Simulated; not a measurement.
# C4H5BO3: results and run times by method

C4H5BO3 (SMILES OB(O)c1ccco1) has 13 atoms, and is taken here as neutral and with spin multiplicity 1. A run at the CCSD(T)/def2-SVP level (137 basis functions) finished in 31 s, on 4 threads of an Arm Neoverse V1. Every run below took under a minute.

Neighbour distances include: C–O 1.35 to 1.38 Å, B–O 1.36 to 1.37 Å, C–C 1.37 to 1.43 Å, B–C 1.56 Å. Single points, computed with an electronic-structure code. Hardware for each run: 4 threads of an Arm Neoverse V1.
- MP2 (def2-TZVPP, 318 functions; 8 frozen orbitals): 9.0 s; energy −405.35242 hartree, correlation energy −1.42985 hartree
- CCSD(T) (def2-SVP, 137 functions; 8 frozen orbitals): 31 s; energy −404.67685 hartree, correlation energy −1.22576 hartree

No ratio is drawn from the two times, since the runs differ in settings.

Another geometry was used too. Neighbour distances include: C–O 1.34 to 1.36 Å, B–O 1.35 to 1.36 Å, C–C 1.36 to 1.41 Å, B–C 1.56 Å. Single point, computed with an electronic-structure code. Settings: def2-SVP (137 functions); no search from other starts. r²SCAN-D4 took 1.7 s on 4 threads of an Arm Neoverse V1. Result: energy −405.54123 hartree.

The CCSD(T)/def2-SVP run was launched with `dft run input.yaml --threads 4 --pin off --max-ram 7830MiB --events-out events.jsonl --progress --plain --runs-dir runs`.

Times are wall-clock times, each measured once on a host shared with other jobs, which makes it rough. The times of the program are those of a development build of December 2026. Unless noted, its times include a search for a lower state from other starts. The results hold for the settings shown, and need not be converged.
